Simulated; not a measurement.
Timings for CH6B: PBE, CCSDT(Q) and more

CH6B has 8 atoms, and is taken here as neutral and with spin multiplicity 2. A run at the CCSDT(Q)/cc-pVDZ level (58 basis functions) finished in 14 s, on one NVIDIA H100 GPU and 2 threads of an AMD EPYC 7R13 (Zen 3). Every run below took under a minute.

Neighbour distances: C–H 1.09 to 1.18 Å, B–H 1.19 Å. No bond of normal length joins CH4 and BH2, which come within 1.73 Å. The geometry need not be a minimum. Single points, run with an electronic-structure code. Settings: cc-pVDZ (58 functions).

Method         Energy (hartree)  Correlation energy (hartree)  Dipole (D)  Wall time  Hardware                                            Notes
PBE            −66.30582         –                             –           2.1 s      1 thread, AMD EPYC 7R13 (Zen 3)                     unrestricted
r²SCAN         −66.37594         –                             0.26        5.5 s      1 thread, AMD EPYC 7R13 (Zen 3)                     unrestricted; also forces
HF             −65.92084         –                             –           0.61 s     1 thread, AMD EPYC 7R13 (Zen 3)                     unrestricted
B3LYP          −66.43662         –                             –           1.5 s      1 thread, AMD EPYC 7R13 (Zen 3)                     unrestricted
HSE06          −66.32455         –                             –           1.7 s      1 thread, AMD EPYC 7R13 (Zen 3)                     unrestricted
PBE0           −66.32979         –                             0.29        2.1 s      1 thread, AMD EPYC 7R13 (Zen 3)                     unrestricted; also forces
B2PLYP         −66.33180         –                             –           1.8 s      1 thread, AMD EPYC 7R13 (Zen 3)                     2 frozen orbitals; unrestricted
RPA@PBE        −66.36883         −0.46205                      –           3.4 s      1 thread, AMD EPYC 7R13 (Zen 3)                     2 frozen orbitals; unrestricted
MRCISD+Q(9,9)  −66.20770         –                             –           8.5 s      1 × NVIDIA H100 + 2 threads, AMD EPYC 7R13 (Zen 3)  frozen core; restricted open-shell
CCSD(T)        −66.20733         −0.28649                      –           14 s       1 thread, AMD EPYC 7R13 (Zen 3)                     2 frozen orbitals; unrestricted; also forces
CCSDT(Q)       −66.20847         −0.28762                      –           14 s       1 × NVIDIA H100 + 2 threads, AMD EPYC 7R13 (Zen 3)  2 frozen orbitals; unrestricted

No ratio to PBE is drawn for the higher levels, because of different hardware or settings or searches for a lower state. CCSDT(Q) lies 1.14 millihartree below CCSD(T).

The CCSDT(Q) run was launched with:
    dft run in.yaml --threads 2 --pin off --events-out ev --progress --plain --max-ram 16896MiB --backend cuda --devices 0, --max-vram 18GiB

Times are wall-clock times, each measured once on a host shared with other jobs, which makes it rough. Other jobs may have used the GPU too. The program was a development build of December 2026, and later builds may differ in speed. Unless noted, its times include a search for a lower state from other starts. The results hold for the settings shown, and need not be converged.
